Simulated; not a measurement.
# TeI: results and run times by method

The system is a crystal of composition TeI. A relaxation of cell and atoms at the r²SCAN level (8 atoms, 6×6×4 k mesh) needed 3.9 min, on 2 threads of an Intel Xeon Platinum 8559C (Emerald Rapids).

Starting cell: 8 atoms, space group C2/m, edges of 7.971, 7.971 and 11.999 Å, angles of 126.5°, 126.5° and 30.4°, 37.97 Å³ per atom. Relaxations of cell and atoms, run with an electronic-structure code. Settings: no spin polarisation.

| Method | Basis | k mesh | Relaxed volume (Å³/atom) | Gap (eV) | Wall time | Hardware |
| --- | --- | --- | --- | --- | --- | --- |
| PBE | PAW, 420 eV | 10×10×4 | 47.82 | 0.99 | 20 min | 4 threads, Intel Xeon Platinum 8488C (Sapphire Rapids) |
| r²SCAN | PAW, 500 eV | 6×6×4 | 41.52 | 1.01 | 3.9 min | 2 threads, Intel Xeon Platinum 8559C (Emerald Rapids) |

No ratio is drawn from the two times, since the runs differ in hardware and settings.

The r²SCAN run was launched with `dft run input.yaml --threads 2 --pin off --max-ram 5120MiB --backend cpu --events-out ev --progress --plain --runs-dir out`.

Times are wall-clock times, each measured once on a host shared with other jobs, which makes it rough. The program was a development build of December 2026, and later builds may differ in speed. Gaps are read on the k mesh, which can miss the band edges. Results belong to these settings; their convergence is not shown here.
